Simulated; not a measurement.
# The cost of calculations on C3H9NOW

C3H9NOW (SMILES C[N]=[W]([CH3])([CH3])=[O]) has 15 atoms, and is taken here as neutral and with spin multiplicity 1. A run at the CCSD(T)/def2-SVP level (147 basis functions) took 53 s, on 4 threads of an Arm Neoverse V1. Every run below took under a minute.

Neighbour distances include: W–O 1.71 Å, W–N 1.75 Å, W–C 2.12 Å, C–N 1.42 Å. Single points, run with an electronic-structure code. Settings: core potential. Each run used 4 threads of an Arm Neoverse V1.

| Method | Basis | Energy (hartree) | Correlation energy (hartree) | HOMO–LUMO gap (eV) | Dipole (D) | Wall time | Notes |
| --- | --- | --- | --- | --- | --- | --- | --- |
| LDA | def2-TZVPP (337 functions) | −314.78745 | – | 3.61 | – | 2.7 s |  |
| BLYP-D4 | def2-TZVPP (337 functions) | −316.93466 | – | 3.65 | – | 4.2 s |  |
| B97M-V | def2-TZVPP (337 functions) | −316.97435 | – | 4.10 | – | 20 s |  |
| r²SCAN-D4 | def2-TZVPP (337 functions) | −316.90901 | – | 4.04 | 2.25 | 9.5 s | also forces |
| HSE06-D4 | def2-TZVPP (337 functions) | −316.68895 | – | 4.98 | – | 6.5 s |  |
| PBE0-D4 | def2-TZVPP (337 functions) | −316.70354 | – | 5.75 | – | 6.5 s |  |
| ωB97X-V | def2-TZVPP (337 functions) | −316.87724 | – | 10.14 | – | 16 s |  |
| B2PLYP | def2-TZVPP (337 functions) | −316.68770 | – | – | – | 14 s | 5 frozen orbitals |
| MP2 | def2-TZVPP (337 functions) | −316.19510 | −1.51022 | – | – | 9.5 s | 5 frozen orbitals |
| RPA@PBE | def2-TZVPP (337 functions) | −316.87076 | −2.27346 | – | – | 16 s | 5 frozen orbitals |
| CCSD(T) | def2-SVP (147 functions) | −315.60033 | −1.24205 | – | – | 53 s | 5 frozen orbitals |

On like hardware and at like settings, B2PLYP/def2-TZVPP took about 5.3 times as long as LDA/def2-TZVPP, MP2/def2-TZVPP about 3.6 times and RPA@PBE/def2-TZVPP about 6.0 times. No ratio to LDA/def2-TZVPP is drawn for r²SCAN-D4/def2-TZVPP or CCSD(T)/def2-SVP, since the runs differ in settings.

The CCSD(T)/def2-SVP run was launched with `dft run in.yaml --threads 4 --pin off --events-out ev --progress --plain --max-ram 11315MiB`.

Times are wall-clock times, each measured once on a shared host, where other jobs can slow it. The program was a development build of December 2026, and later builds may differ in speed. Unless noted, its times include a search for a lower state from other starts. Results belong to these settings; their convergence is not shown here.
